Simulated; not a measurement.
# AlSiNHO at 4 levels of theory: results, times and hardware

AlSiNHO (SMILES [NH]1[Al]2[O][Si]12) has 5 atoms, and is taken here as neutral and with spin multiplicity 2. A run at the CCSD(T)/def2-SVP level (69 basis functions) took 14 s, on 1 thread of an Intel Xeon at 2.5 GHz (Skylake/Cascade Lake). Every run below took under a minute.

Neighbour distances include: Al–Si 2.53 Å, Si–O 1.69 Å, Al–O 1.78 Å, Si–N 1.75 Å. Single points, run with an electronic-structure code. Settings: unrestricted. Each run used 1 thread of an Intel Xeon at 2.5 GHz (Skylake/Cascade Lake).
- PBE0 (def2-TZVPD, 172 functions; also forces): 20 s; energy −662.27314 hartree, dipole 2.52 D
- MP2 (def2-TZVPP, 160 functions; 12 frozen orbitals): 33 s; energy −661.49598 hartree, correlation energy −0.59021 hartree
- CCSD(T) (def2-SVP, 69 functions; 12 frozen orbitals): 14 s; energy −661.05003 hartree, correlation energy −0.50449 hartree

No ratio to PBE0/def2-TZVPD is drawn for MP2/def2-TZVPP or CCSD(T)/def2-SVP, since the runs differ in settings.

Another geometry was used too. Neighbour distances include: Al–Si 2.51 Å, Si–O 1.64 Å, Al–O 1.75 Å, Si–N 1.74 Å. Single point, run with an electronic-structure code. Settings: def2-SVP (69 functions); unrestricted; no search from other starts. r²SCAN-D4 took 5.7 s on 1 thread of an Intel Xeon at 2.5 GHz (Skylake/Cascade Lake). Result: energy −662.17774 hartree.

The CCSD(T)/def2-SVP run was launched with `dft run input.yaml --threads 1 --pin off --max-ram 2610MiB --events-out events.jsonl --progress --plain --runs-dir runs`.

Times are wall-clock times, each measured once on a host shared with other jobs, which makes it rough. The times of the program are those of a development build of December 2026. Unless noted, its times include a search for a lower state from other starts. Results belong to these settings; their convergence is not shown here.
